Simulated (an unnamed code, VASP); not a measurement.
# Timings for Ba: PBE, HSE06 and more

The system is a crystal of composition Ba. A run at the HSE06 level (1 atom, 4×4×4 k mesh) took 6.2 s in the unnamed code, on 2 threads of an Intel Xeon 6975P-C (Granite Rapids).

Cell: 1 atom, space group Pm-3m, edges of 3.918 Å, angles of 90°, 60.13 Å³ per atom. Single points with forces and stress, run with the unnamed code. Settings: no spin polarisation.
- PBE (plane waves to 420 eV with PAW; 14×14×14 mesh; also fields on a grid): 6.0 s on 1 thread of an Arm Neoverse V1; no gap, pressure 0.2 GPa
- r²SCAN (plane waves to 500 eV with PAW; 7×7×7 mesh; also bands on a path and band characters): 9.6 s on 2 threads of an AMD EPYC 7571; pressure 0.0 GPa
- HSE06 (plane waves to 420 eV with PAW; 4×4×4 mesh; also DOS and fields on a grid): 6.2 s on 2 threads of an Intel Xeon 6975P-C (Granite Rapids); no gap, pressure −0.2 GPa
- PBE0 (plane waves to 420 eV with PAW; 4×4×4 mesh; also DOS): 5.7 s on 2 threads of an Intel Xeon 6975P-C (Granite Rapids); no gap, pressure −0.3 GPa

No ratio to PBE is drawn for r²SCAN, HSE06 or PBE0, since the runs differ in hardware and settings.

The starting cell is the same as above. Relaxations of cell and atoms, computed with VASP 6.6.1. Settings: plane waves to 600 eV with PAW (Ba_sv); a 7×7×7 k mesh; no spin polarisation.
- LDA: relaxed volume 51.91 Å³/atom, no gap
- r²SCAN: relaxed volume 61.58 Å³/atom

The cell relaxes to 61.58 Å³ per atom with r²SCAN, against 51.91 with LDA.

The HSE06 run was launched with `dft run input.yaml --threads 2 --pin off --max-ram 5632MiB --backend cpu --events-out ev --progress --plain --runs-dir out`.

Each time is the wall time of a single run on a shared host, where other jobs can slow it. The unnamed code was a development build of December 2026, and later builds may differ in speed. The results hold for the settings shown, and need not be converged.
